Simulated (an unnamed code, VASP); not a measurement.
# CsPtH3 at 2 levels of theory: results, times and hardware

The system is a crystal of composition CsPtH3. A relaxation of cell and atoms at the r²SCAN+rVV10 level (5 atoms, 10×10×10 k mesh) finished in 63 min in VASP, with 1 MPI rank on an Intel Xeon.

Starting cell: 5 atoms, space group I-4m2, edges of 6.160 Å, angles of 145.9°, 145.9° and 49°, 14.61 Å³ per atom. Relaxation of cell and atoms, computed with VASP 6.6.1. Settings: plane waves to 550 eV with PAW (Cs_sv, H, Pt); a 10×10×10 k mesh; no spin polarisation. r²SCAN+rVV10 took 63 min with 1 MPI rank on an Intel Xeon. Result: relaxed volume 14.87 Å³/atom, no gap.

The time of r²SCAN+rVV10 includes a first relaxation with PBE, which took 13 min.

Starting cell: 5 atoms, space group I-4m2, edges of 5.936 Å, angles of 138.9°, 138.9° and 59.5°, 17.89 Å³ per atom. Relaxation of cell and atoms, computed with the unnamed code. Settings: plane waves to 420 eV with PAW; an 8×8×8 k mesh; no spin polarisation; PBEsol. Result: relaxed volume 14.61 Å³/atom, no gap.

Each step of the r²SCAN+rVV10 run was launched with `mpirun -np 1 vasp_std > vasp.out`.

Times are wall-clock times, each measured once on a shared host, where other jobs can slow it. The results hold for the settings shown, and need not be converged.
